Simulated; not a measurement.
# What PBEsol and HSE06 cost for B2Si16N24

The system is a supercell of composition B2Si16N24 with a charge of −1 per cell. A run at the HSE06 level (42 atoms, 1×1×1 shifted k mesh) finished in 19 s, on one NVIDIA H100 GPU and 2 threads of an AMD EPYC 7R13 (Zen 3). Every run below took under a minute.

Cell: 42 atoms, edges of 7.625, 7.625 and 8.731 Å, angles of 90°, 90° and 120°, 10.47 Å³ per atom. Single point with forces, populations and analysis of states, computed with an electronic-structure code. Settings: plane waves to 420 eV with PAW; a 1×1×1 shifted k mesh; spin-polarised; symmetry off. HSE06 took 19 s on one NVIDIA H100 GPU and 2 threads of an AMD EPYC 7R13 (Zen 3). Result: gap 0.72 eV, largest force 1.840 eV/Å, net moment 1.00 μB.

The forces show that the atoms are well away from equilibrium. A busy host probably lengthened the run of HSE06.

Starting cell: 42 atoms, edges of 7.625, 7.625 and 8.731 Å, angles of 90°, 90° and 120°, 10.47 Å³ per atom. Its atoms' positions may differ from those above. Relaxation of the atoms, run with an electronic-structure code. Further output: populations and fields on a grid. Settings: plane waves to 420 eV with PAW; a 1×1×1 shifted k mesh; spin-polarised; symmetry off. PBEsol took 12 s on one NVIDIA H100 GPU and 2 threads of an AMD EPYC 7R13 (Zen 3). Result: gap 0.08 eV, net moment 1.00 μB.

A busy host probably lengthened the run of PBEsol.

The HSE06 run was launched with `dft run in.yaml --threads 2 --pin off --max-ram 20900MiB --runs-dir r --events-out ev --progress --plain --backend cuda --devices 0, --max-vram 18GiB`.

Each time is the wall time of a single run on a host shared with other jobs, which makes it rough. Other jobs may have used the GPU too. The program was a development build of December 2026, and later builds may differ in speed. With spin, its times can include a search for a lower state. Gaps lie between the cell's highest filled and lowest empty level on the k mesh. The 1×1×1 mesh is coarse, and a denser one would cost more. The results hold for the settings shown, and need not be converged.
